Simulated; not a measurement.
# The cost of calculations on Mg4S4

Mg4S4 has 8 atoms, and is taken here with a charge of −1 and with spin multiplicity 2. A run at the PBE0-D4/def2-TZVPD level (324 basis functions) finished in 26 s, on 4 threads of an Arm Neoverse V1. Every run below took under a minute.

Neighbour distances: Mg–S 2.45 Å, Mg–Mg 2.98 Å. Single points, computed with an electronic-structure code. Settings: def2-TZVPD (324 functions); unrestricted; no search from other starts. Hardware for each run: 4 threads of an Arm Neoverse V1.

| Method | Energy (hartree) | Wall time | Notes |
| --- | --- | --- | --- |
| PBE-D4 | −2392.48050 | 17 s | started from an earlier run |
| PBE0-D4 | −2392.68175 | 26 s |  |
| r²SCAN0-D4 | −2393.40719 | 50 s | started from an earlier run |

No ratio to PBE-D4 is drawn for PBE0-D4 or r²SCAN0-D4, because of different settings or a start from an earlier run. The highest filled level lies above zero in at least one run, where the extra charge is then held only by the finite basis.

The PBE0-D4 run was launched with `dft run in.yaml --threads 4 --pin off --events-out ev --progress --plain --max-ram 4787MiB`.

Times are wall-clock times, each measured once on a shared host, where other jobs can slow it. The program was a development build of December 2026, and later builds may differ in speed. The results hold for the settings shown, and need not be converged.
